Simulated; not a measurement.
# The cost of calculations on Pt3Au

The system is a crystal of composition Pt3Au. A relaxation of cell and atoms at the r²SCAN level (8 atoms, 8×8×8 k mesh) finished in 11 min, on 1 thread of an Arm Neoverse V2.

Starting cell: 8 atoms, space group Cmmm, edges of 5.637 Å, angles of 60°, 15.84 Å³ per atom. Relaxation of cell and atoms, computed with an electronic-structure code. Settings: plane waves to 500 eV with PAW; an 8×8×8 k mesh; no spin polarisation. r²SCAN took 11 min on 1 thread of an Arm Neoverse V2. Result: relaxed volume 15.78 Å³/atom, no gap.

Starting cell: 4 atoms, space group Pm-3m, edges of 4.012 Å, angles of 90°, 16.14 Å³ per atom. Relaxation of cell and atoms, computed with an electronic-structure code. Settings: plane waves to 420 eV with PAW; a 12×12×12 k mesh; no spin polarisation. PBE took 51 s on 1 thread of an Arm Neoverse V1. Result: relaxed volume 16.16 Å³/atom, no gap.

The r²SCAN run was launched with `dft run input.yaml --threads 1 --pin off --max-ram 2560MiB --backend cpu --events-out ev --progress --plain --runs-dir out`.

Each time is the wall time of a single run on a shared host, where other jobs can slow it. The times of the program are those of a development build of December 2026. The results hold for the settings shown, and need not be converged.
